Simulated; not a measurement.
# How long does PBE0 take for Au3H3?

Au3H3 has 6 atoms, and is taken here as neutral and with spin multiplicity 3, which need not be its ground state. A run at the PBE0-D4/def2-TZVP level (138 basis functions) took 4.0 s, on 4 threads of an Arm Neoverse V2. Every run below took under ten seconds.

Neighbour distances: Au–Au 2.68 to 2.76 Å, Au–H 1.59 to 1.79 Å. Single points, run with an electronic-structure code. Settings: def2-TZVP (138 functions); unrestricted; no search from other starts; core potential. Hardware for each run: 4 threads of an Arm Neoverse V2.

| Method | Energy (hartree) | Wall time | Notes |
| --- | --- | --- | --- |
| PBE-D4 | −409.08366 | 2.6 s | started from an earlier run |
| r²SCAN-D4 | −409.13484 | 6.0 s | started from an earlier run |
| PBE0-D4 | −408.92971 | 4.0 s |  |

No ratio to PBE-D4 is drawn for r²SCAN-D4 or PBE0-D4, because of different settings or a start from an earlier run.

The PBE0-D4 run was launched with `dft run in.yaml --threads 4 --pin off --events-out ev --progress --plain --max-ram 3916MiB`.

Each time is the wall time of a single run on a host shared with other jobs, which makes it rough. The program was a development build of December 2026, and later builds may differ in speed. Results belong to these settings; their convergence is not shown here.
